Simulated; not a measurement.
# C4H5AlF3N at 2 levels of theory: results, times and hardware

C4H5AlF3N has 14 atoms, and is taken here as neutral and with spin multiplicity 1. A run at the CCSD(T)/def2-SVP level (155 basis functions) finished in 2.4 min, on 2 threads of an Intel Xeon at 2.5 GHz (Skylake/Cascade Lake).

Neighbour distances include: Al–F 1.70 Å, Al–C 2.02 to 2.33 Å, C–F 1.30 to 1.31 Å, C–N 1.18 Å. Single points, run with an electronic-structure code. Each one ran with 2 threads of an Intel Xeon at 2.5 GHz (Skylake/Cascade Lake).

| Method | Basis | Energy (hartree) | Correlation energy (hartree) | Wall time | Notes |
| --- | --- | --- | --- | --- | --- |
| MP2 | def2-TZVPP (360 functions) | −750.99245 | −1.66305 | 48 s | 13 frozen orbitals |
| CCSD(T) | def2-SVP (155 functions) | −750.01849 | −1.39246 | 2.4 min | 13 frozen orbitals |

No ratio is drawn from the two times, since the runs differ in settings.

The CCSD(T)/def2-SVP run was launched with `dft run input.yaml --threads 2 --pin off --max-ram 5220MiB --events-out events.jsonl --progress --plain --runs-dir runs`.

Each time is the wall time of a single run on a shared host, where other jobs can slow it. The program was a development build of December 2026, and later builds may differ in speed. Unless noted, its times include a search for a lower state from other starts. Results belong to these settings; their convergence is not shown here.
